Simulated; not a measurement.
# Timings for CH5FGaSi: r²SCAN, CCSD(T) and more

CH5FGaSi (SMILES C[SiH2][Ga][F]) has 9 atoms, and is taken here as neutral and with spin multiplicity 2. A run at the CCSD(T)/def2-SVP level (103 basis functions) took 17 s, on 2 threads of an Intel Xeon 6975P-C (Granite Rapids). Every run below took under a minute.

Neighbour distances include: Ga–Si 2.57 Å, Ga–F 1.79 Å, Si–C 1.90 Å, Si–H 1.49 Å. Single points, run with an electronic-structure code. Settings: unrestricted. Each one ran with 2 threads of an Intel Xeon 6975P-C (Granite Rapids).

| Method | Basis | Energy (hartree) | Correlation energy (hartree) | Dipole (D) | Wall time | Notes |
| --- | --- | --- | --- | --- | --- | --- |
| PBE0 | def2-TZVPD (219 functions) | −2354.87810 | – | 2.41 | 6.9 s | also forces |
| MP2 | def2-TZVPP (222 functions) | −2353.25943 | −0.75467 | – | 5.1 s | 16 frozen orbitals |
| CCSD(T) | def2-SVP (103 functions) | −2352.65178 | −0.67198 | – | 17 s | 16 frozen orbitals |

No ratio to PBE0/def2-TZVPD is drawn for MP2/def2-TZVPP or CCSD(T)/def2-SVP, since the runs differ in settings.

Another geometry was used too. Neighbour distances include: Ga–Si 2.88 Å, Ga–F 1.82 Å, Si–C 1.91 Å, Si–H 1.47 to 1.48 Å. Single point, run with an electronic-structure code. Settings: def2-SVP (103 functions); unrestricted; no search from other starts. r²SCAN-D4 took 2.0 s on 2 threads of an Intel Xeon 6975P-C (Granite Rapids). Result: energy −2354.76368 hartree.

The CCSD(T)/def2-SVP run was launched with `dft run input.yaml --threads 2 --pin off --max-ram 4350MiB --events-out events.jsonl --progress --plain --runs-dir runs`.

Times are wall-clock times, each measured once on a host shared with other jobs, which makes it rough. The times of the program are those of a development build of December 2026. Unless noted, its times include a search for a lower state from other starts. The results hold for the settings shown, and need not be converged.
